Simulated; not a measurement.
# Sr2CuO4 at 2 levels of theory: results, times and hardware

The system is a crystal of composition Sr2CuO4. A run at the r²SCAN level (7 atoms, 14×14×14 k mesh) needed 41 s, on 2 threads of an AMD EPYC 9R14 (Zen 4). Every run below took under a minute.

Cell: 7 atoms, space group I4/mmm, edges of 6.657 Å, angles of 146.5°, 146.5° and 48.1°, 12.78 Å³ per atom. Single points with forces, stress and bands on a path, computed with an electronic-structure code. Settings: a 14×14×14 k mesh; no spin polarisation. Each one ran with 2 threads of an AMD EPYC 9R14 (Zen 4).
- PBEsol (plane waves to 420 eV with PAW; also fields on a grid): 24 s; no gap, pressure 0.0 GPa, largest force 0.000 eV/Å
- r²SCAN (plane waves to 500 eV with PAW): 41 s; no gap, pressure 1.8 GPa, largest force 0.116 eV/Å

No cost ratio is given, since the runs differ in settings.

The r²SCAN run was launched with `dft run input.yaml --threads 2 --pin off --max-ram 5120MiB --backend cpu --events-out ev --progress --plain --runs-dir out`.

Each time is the wall time of a single run on a shared host, where other jobs can slow it. The times of the program are those of a development build of December 2026. The results hold for the settings shown, and need not be converged.
